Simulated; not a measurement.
How long does r²SCAN take for C4H10Si2?

C4H10Si2 (SMILES [SiH3]C[SiH]1C=CC1) has 16 atoms, and is taken here as neutral and with spin multiplicity 1. A run at the r²SCAN-D4/def2-SVP level (142 basis functions) needed 2.0 s, on 4 threads of an Arm Neoverse V1.

Neighbour distances: Si–C 1.89 to 1.93 Å, C–C 1.33 to 1.50 Å, Si–H 1.46 to 1.47 Å, C–H 1.08 to 1.09 Å. Single points, computed with an electronic-structure code. Each run used 4 threads of an Arm Neoverse V1.

Method     Basis                     Energy (hartree)  Wall time  Notes
r²SCAN-D4  def2-SVP (142 functions)  −736.93984        2.0 s      no search from other starts
HF         STO-3G (48 functions)     −726.62989        0.18 s

No cost ratio is given, since the runs differ in settings.

The r²SCAN-D4/def2-SVP run was launched with:
    dft run input.yaml --threads 4 --pin off --max-ram 7830MiB --events-out events.jsonl --progress --plain --runs-dir runs

Each time is the wall time of a single run on a shared host, where other jobs can slow it. The program was a development build of December 2026, and later builds may differ in speed. Unless noted, its times include a search for a lower state from other starts. The results hold for the settings shown, and need not be converged.
